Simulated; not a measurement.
# The cost of calculations on Al15N16

The system is a supercell of composition Al15N16 with a charge of −2 per cell. A run at the HSE06 level (31 atoms, 1×1×1 shifted k mesh) needed 55 s, on one NVIDIA H100 GPU and 2 threads of an AMD EPYC 7R13 (Zen 3), building on an earlier run. Every run below took under a minute.

Cell: 31 atoms, edges of 6.260, 6.260 and 10.036 Å, angles of 90°, 90° and 120°, 10.99 Å³ per atom. Single points with forces, run with an electronic-structure code. Settings: spin-polarised; total moment held. Each run used one NVIDIA H100 GPU and 2 threads of an AMD EPYC 7R13 (Zen 3).

| Method | Basis | k mesh | Gap (eV) | Largest force (eV/Å) | Net moment (μB) | Wall time | Notes |
| --- | --- | --- | --- | --- | --- | --- | --- |
| LDA | PAW, 420 eV | 1×1×1 shifted | 0.32 | 0.302 | 1.00 | 16 s |  |
| PBE | PAW, 420 eV | 2×2×2 shifted | 0.05 | 0.957 | 1.00 | 32 s | started from an earlier run; also populations, field gradients and analysis of states |
| r²SCAN | PAW, 500 eV | 1×1×1 shifted | 0.75 | 0.297 | 1.00 | 31 s |  |
| HSE06 | PAW, 420 eV | 1×1×1 shifted | 1.65 | 0.365 | 1.00 | 55 s | started from an earlier run; also populations, field gradients and analysis of states |

No ratio to PBE is drawn for r²SCAN or HSE06, since the runs differ in settings. From LDA to HSE06 the gap goes from 0.32 to 1.65 eV. At one k point in this cell, the results of HSE06 may be off.

Each time is the wall time of a single run on a host shared with other jobs, which makes it rough. Other jobs may have used the GPU too. The program was a development build of December 2026, and later builds may differ in speed. With spin, its times can include a search for a lower state. Gaps lie between the cell's highest filled and lowest empty level on the k mesh. The 1×1×1 mesh is coarse, and a denser one would cost more. Results belong to these settings; their convergence is not shown here.
